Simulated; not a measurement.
# How long does r²SCAN take for KMgH3?

The system is a crystal of composition KMgH3. A relaxation of cell and atoms at the r²SCAN level (10 atoms, 6×6×4 k mesh) took 22 s, on 1 thread of an AMD EPYC 9R45 (Zen 5).

Starting cell: 10 atoms, space group P6_3/mmc, edges of 5.624, 5.624 and 4.805 Å, angles of 90°, 90° and 120°, 13.16 Å³ per atom. Relaxations of cell and atoms, run with an electronic-structure code. Settings: a 6×6×4 k mesh; no spin polarisation.
- PBE (plane waves to 420 eV with PAW): 47 s on 1 thread of an Arm Neoverse N1; relaxed volume 15.62 Å³/atom, gap 3.36 eV
- r²SCAN (plane waves to 500 eV with PAW): 22 s on 1 thread of an AMD EPYC 9R45 (Zen 5); relaxed volume 15.25 Å³/atom, gap 3.98 eV

No cost ratio is given, since the runs differ in hardware and settings.

The r²SCAN run was launched with `dft run input.yaml --threads 1 --pin off --max-ram 3072MiB --backend cpu --events-out ev --progress --plain --runs-dir out`.

Times are wall-clock times, each measured once on a host shared with other jobs, which makes it rough. The program was a development build of December 2026, and later builds may differ in speed. Gaps are read on the k mesh, which can miss the band edges. The results hold for the settings shown, and need not be converged.
